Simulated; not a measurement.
# What PBE and PBE0 cost for C10H24Sn

C10H24Sn has 35 atoms, and is taken here with a charge of −1 and with spin multiplicity 2. A run at the PBE0-D4/def2-SVP level (286 basis functions) needed 11 s, on 4 threads of an AMD EPYC 9R45 (Zen 5). Every run below took under a minute.

Neighbour distances: Sn–C 2.19 Å, C–C 1.53 to 1.54 Å, C–H 1.11 Å. Single points, computed with an electronic-structure code. Settings: def2-SVP (286 functions); unrestricted; no search from other starts; core potential. Hardware for each run: 4 threads of an AMD EPYC 9R45 (Zen 5).
- PBE-D4 (started from an earlier run): 5.5 s; energy −608.89172 hartree
- PBE0-D4: 11 s; energy −608.97739 hartree
- r²SCAN0-D4 (started from an earlier run): 14 s; energy −609.20279 hartree

No ratio to PBE-D4 is drawn for PBE0-D4 or r²SCAN0-D4, because of different settings or a start from an earlier run. The highest filled level lies above zero in at least one run, where the extra charge is then held only by the finite basis.

The PBE0-D4 run was launched with `dft run in.yaml --threads 4 --pin off --events-out ev --progress --plain --max-ram 6963MiB`.

Each time is the wall time of a single run on a shared host, where other jobs can slow it. The program was a development build of December 2026, and later builds may differ in speed. The results hold for the settings shown, and need not be converged.
